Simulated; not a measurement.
# What PBE0 and CCSD(T) cost for CHB3

CHB3 (SMILES B1=C2BB12) has 5 atoms, and is taken here as neutral and with spin multiplicity 3, which need not be its ground state. A run at the CCSD(T)/def2-TZVPP level (138 basis functions) finished in 44 s, on 1 thread of an Arm Neoverse V2. Every run below took under a minute.

Neighbour distances: B–C 1.42 to 1.62 Å, B–B 1.63 to 1.69 Å, B–H 1.18 Å. Single points, run with an electronic-structure code. Settings: unrestricted. Each run used 1 thread of an Arm Neoverse V2.

| Method | Basis | Energy (hartree) | Correlation energy (hartree) | Dipole (D) | Wall time | Notes |
| --- | --- | --- | --- | --- | --- | --- |
| PBE0 | def2-TZVPD (157 functions) | −112.91638 | – | 1.11 | 6.9 s | also forces |
| CCSD(T) | def2-TZVPP (138 functions) | −112.76768 | −0.42723 | – | 44 s | 4 frozen orbitals |

No cost ratio is given, since the runs differ in settings.

The CCSD(T)/def2-TZVPP run was launched with `dft run input.yaml --threads 1 --pin off --max-ram 2610MiB --events-out events.jsonl --progress --plain --runs-dir runs`.

Times are wall-clock times, each measured once on a host shared with other jobs, which makes it rough. The program was a development build of December 2026, and later builds may differ in speed. Unless noted, its times include a search for a lower state from other starts. The results hold for the settings shown, and need not be converged.
